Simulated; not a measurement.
# What PBE and CCSDT(Q) cost for GaBHS

GaBHS has 4 atoms, and is taken here with a charge of +1 and with spin multiplicity 5, which need not be its ground state. A run at the CCSDT(Q)/cc-pVDZ level (64 basis functions) needed 2.5 min, on 1 thread of an Arm Neoverse V1.

Neighbour distances: Ga–S 2.25 Å, B–S 1.78 Å, B–H 1.20 Å. Single points, run with an electronic-structure code. Settings: cc-pVDZ (64 functions); unrestricted. Hardware for each run: 1 thread of an Arm Neoverse V1.

| Method | Energy (hartree) | Correlation energy (hartree) | Wall time | Notes |
| --- | --- | --- | --- | --- |
| BLYP | −2348.00652 | – | 17 s |  |
| PBE | −2347.44305 | – | 15 s |  |
| r²SCAN | −2347.89301 | – | 43 s |  |
| HF | −2345.59102 | – | 7.5 s |  |
| B3LYP | −2348.01089 | – | 11 s |  |
| PBE0 | −2347.51919 | – | 7.0 s |  |
| ωB97M-V | −2347.79757 | – | 33 s |  |
| B2PLYP | −2347.35858 | – | 20 s | 20 frozen orbitals |
| MP2 | −2345.77952 | −0.18850 | 16 s | 15 frozen orbitals |
| RPA@PBE | −2345.91969 | −0.39820 | 22 s | 20 frozen orbitals |
| CCSD | −2345.79990 | −0.20888 | 57 s | 20 frozen orbitals |
| CCSD(T) | −2345.80637 | −0.21536 | 58 s | 20 frozen orbitals |
| CCSDT(Q) | −2345.80860 | −0.21758 | 2.5 min | 20 frozen orbitals |

No ratio to PBE is drawn for the higher levels, because of searches for a lower state. CCSDT(Q) lies 2.23 millihartree below CCSD(T).

The CCSDT(Q) run was launched with `dft run in.yaml --threads 1 --pin off --events-out ev --progress --plain --max-ram 2393MiB`.

Each time is the wall time of a single run on a host shared with other jobs, which makes it rough. The program was a development build of December 2026, and later builds may differ in speed. Unless noted, its times include a search for a lower state from other starts. Results belong to these settings; their convergence is not shown here.
